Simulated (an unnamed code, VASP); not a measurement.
How long does r²SCAN take for ScBiF6?

The system is a crystal of composition ScBiF6. A relaxation of cell and atoms at the r²SCAN+rVV10 level (8 atoms, 6×6×6 k mesh) needed 2.2 min in the unnamed code, on 4 threads of an Arm Neoverse V2.

Starting cell: 8 atoms, space group R-3, edges of 6.030 Å, angles of 59.7°, 19.23 Å³ per atom. Relaxation of cell and atoms, computed with the unnamed code. Further output: fields on a grid. Settings: plane waves to 500 eV with PAW; a 6×6×6 k mesh; no spin polarisation. r²SCAN+rVV10 took 2.2 min on 4 threads of an Arm Neoverse V2. Result: relaxed volume 15.43 Å³/atom, gap 5.63 eV.

The cell is the same as at the start above. Single point with forces and stress, run with VASP 6.6.1. Settings: plane waves to 600 eV with PAW (Bi_d, F, Sc_sv); a 6×6×6 k mesh; no spin polarisation; PBEsol. Result: gap 5.29 eV, pressure 0.1 GPa, largest force 0.056 eV/Å.

The r²SCAN+rVV10 run was launched with:
    dft run input.yaml --threads 4 --pin off --max-ram 4608MiB --backend cpu --events-out ev --progress --plain --runs-dir out

Times are wall-clock times, each measured once on a host shared with other jobs, which makes it rough. The times of the unnamed code are those of a development build of December 2026. Gaps are read on the k mesh, which can miss the band edges. Results belong to these settings; their convergence is not shown here.
